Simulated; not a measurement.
The cost of calculations on C14H18F6MnO6

C14H18F6MnO6 has 45 atoms, and is taken here as neutral and with spin multiplicity 4, which need not be its ground state. A run at the RPA@PBE/def2-SVP level (485 basis functions) finished in 18 s, on one NVIDIA H100 GPU and 2 threads of an AMD EPYC 7R13 (Zen 3), building on an earlier run. Every run below took under a minute.

Neighbour distances include: Mn–O 1.88 to 2.37 Å, C–F 1.35 to 1.37 Å, C–O 1.28 to 1.43 Å, C–C 1.39 to 1.53 Å. Single points, run with an electronic-structure code. Settings: unrestricted; no search from other starts. Each one ran with one NVIDIA H100 GPU and 2 threads of an AMD EPYC 7R13 (Zen 3).

Method      Basis                      Energy (hartree)  Correlation energy (hartree)  Wall time  Notes
LDA         def2-TZVP (959 functions)  −2732.23947       –                             8.5 s      density fitting; started from an earlier run
PBE-D4      def2-TZVP (959 functions)  −2744.61320       –                             12 s       density fitting; started from an earlier run
B97M-V      def2-TZVP (959 functions)  −2745.92358       –                             25 s       density fitting; started from an earlier run
r²SCAN-D4   def2-TZVP (959 functions)  −2745.75721       –                             17 s       density fitting; started from an earlier run
HF          STO-3G (166 functions)     −2703.23755       –                             9.0 s
PBE0-D4     def2-TZVP (959 functions)  −2744.62434       –                             22 s       density fitting; started from an earlier run
r²SCAN0-D4  def2-TZVP (959 functions)  −2745.47745       –                             24 s       density fitting; started from an earlier run
MP2         def2-SVP (485 functions)   −2739.25945       −4.33737                      18 s       31 frozen orbitals; started from an earlier run
RPA@PBE     def2-SVP (485 functions)   −2741.33519       −6.82289                      18 s       31 frozen orbitals; started from an earlier run

No ratio to PBE-D4/def2-TZVP is drawn for the higher levels, because of different settings or a start from an earlier run. ⟨S²⟩ of the unrestricted determinant reaches 5.01, against 3.75 for a pure spin state.

The RPA@PBE/def2-SVP run was launched with:
    dft run in.yaml --threads 2 --pin off --events-out ev --progress --plain --max-ram 31744MiB --backend cuda --devices 0, --max-vram 18GiB

Each time is the wall time of a single run on a host shared with other jobs, which makes it rough. Other jobs may have used the GPU too. The times of the program are those of a development build of December 2026. The results hold for the settings shown, and need not be converged.
